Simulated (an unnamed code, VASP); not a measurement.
# Timings for Na2GeH4: r²SCAN

The system is a crystal of composition Na2GeH4. A relaxation of cell and atoms at the r²SCAN+rVV10 level (7 atoms, 6×6×6 k mesh) took 72 s in the unnamed code, on 4 threads of an Arm Neoverse V2.

Starting cell: 7 atoms, space group Pmm2, edges of 4.875, 4.005 and 4.842 Å, angles of 90°, 13.50 Å³ per atom. Relaxation of cell and atoms, computed with the unnamed code. Further output: fields on a grid. Settings: plane waves to 500 eV with PAW; a 6×6×6 k mesh; no spin polarisation. r²SCAN+rVV10 took 72 s on 4 threads of an Arm Neoverse V2. Result: relaxed volume 13.40 Å³/atom, gap 1.00 eV.

The cell is the same as at the start above. Single point with forces, stress and fields on a grid, run with VASP 6.6.1. Settings: plane waves to 500 eV with PAW (Ge_d, H, Na_pv); a 4×6×4 k mesh; no spin polarisation; PBEsol with 1 MPI rank on an Intel Xeon. Result: gap 0.74 eV, pressure −0.1 GPa, largest force 0.021 eV/Å.

The r²SCAN+rVV10 run was launched with `dft run input.yaml --threads 4 --pin off --max-ram 4608MiB --backend cpu --events-out ev --progress --plain --runs-dir out`.

Times are wall-clock times, each measured once on a shared host, where other jobs can slow it. The times of the unnamed code are those of a development build of December 2026. Gaps are read on the k mesh, which can miss the band edges. Results belong to these settings; their convergence is not shown here.
